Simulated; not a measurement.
The cost of calculations on C3H4F

C3H4F has 8 atoms, and is taken here with a charge of +1 and with spin multiplicity 1. A run at the CCSD(T)/def2-TZVPP level (180 basis functions) took 69 s, on 2 threads of an Arm Neoverse N1. Every run below took under five minutes.

Neighbour distances: C–F 1.32 Å, C–C 1.23 to 1.83 Å, C–H 1.08 to 1.10 Å. Single points, run with an electronic-structure code. Settings: def2-TZVPP (180 functions). Hardware for each run: 2 threads of an Arm Neoverse N1.

Method     Energy (hartree)  Correlation energy (hartree)  HOMO–LUMO gap (eV)  Wall time  Notes
PBE-D4     −215.98155        –                             –                   2.5 s
r²SCAN-D4  −216.11389        –                             –                   5.5 s
B3LYP-D4   −216.23485        –                             –                   3.7 s
PBE0-D4    −215.98879        –                             8.98                3.3 s
ωB97M-V    −216.14881        –                             –                   11 s
CCSD(T)    −215.81643        −0.76407                      –                   69 s       4 frozen orbitals

With matching settings and hardware, r²SCAN-D4 took about 2.2 times as long as PBE-D4, ωB97M-V about 4.3 times and CCSD(T) about 27 times.

The CCSD(T) run was launched with:
    dft run in.yaml --threads 2 --pin off --events-out ev --progress --plain --max-ram 4352MiB

Each time is the wall time of a single run on a host shared with other jobs, which makes it rough. The times of the program are those of a development build of December 2026. Unless noted, its times include a search for a lower state from other starts. Results belong to these settings; their convergence is not shown here.
